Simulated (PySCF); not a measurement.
# The cost of calculations on SnH2SF4

SnH2SF4 has 8 atoms, and is taken here as neutral and with spin multiplicity 1. A run at the CCSD(T)/def2-SVP level (110 basis functions) finished in 72 s in PySCF, on 2 threads of an Intel Xeon 6975P-C (Granite Rapids). Every run below took under five minutes.

Neighbour distances: Sn–S 2.74 Å, Sn–F 1.89 to 1.90 Å, S–H 1.34 to 1.35 Å. Single points, computed with PySCF 2.14.0. Settings: density fitting; core potential. Hardware for each run: 2 threads of an Intel Xeon 6975P-C (Granite Rapids).

| Method | Basis | Energy (hartree) | Correlation energy (hartree) | HOMO–LUMO gap (eV) | Dipole (D) | Wall time | Notes |
| --- | --- | --- | --- | --- | --- | --- | --- |
| PBE-D4 | def2-TZVPP (244 functions) | −1012.85353 | – | 4.76 | 5.01 | 17 s |  |
| SVWN5 | def2-TZVPP (244 functions) | −1009.17174 | – | 4.54 | 5.15 | 13 s |  |
| r²SCAN-D4 | def2-TZVPP (244 functions) | −1013.29504 | – | 5.34 | 5.11 | 26 s |  |
| B3LYP-D4 | def2-TZVPP (244 functions) | −1013.49473 | – | 6.49 | 5.11 | 14 s |  |
| PBE0-D4 | def2-TZVPP (244 functions) | −1012.88357 | – | 7.11 | 5.12 | 14 s |  |
| ωB97M-V | def2-TZVPP (244 functions) | −1013.23119 | – | 11.38 | 5.03 | 67 s |  |
| PBE-QIDH | def2-TZVPP (244 functions) | −1012.55375 | – | – | – | 13 s | 13 frozen orbitals |
| MP2 | def2-TZVPP (244 functions) | −1011.63289 | −1.51355 | – | – | 4.8 s | 13 frozen orbitals |
| CCSD(T) | def2-SVP (110 functions) | −1010.48720 | −1.04927 | – | – | 72 s | 13 frozen orbitals |

With matching settings and hardware, ωB97M-V/def2-TZVPP took about 3.9 times as long as PBE-D4/def2-TZVPP, PBE-QIDH/def2-TZVPP about 0.75 times and MP2/def2-TZVPP about 0.28 times. A ratio under one can come from fewer iterations or a quieter host. No ratio to PBE-D4/def2-TZVPP is drawn for CCSD(T)/def2-SVP, since the runs differ in settings.

The CCSD(T)/def2-SVP run was launched with `python input.py`.

Each time is the wall time of a single run on a shared host, where other jobs can slow it. The results hold for the settings shown, and need not be converged.
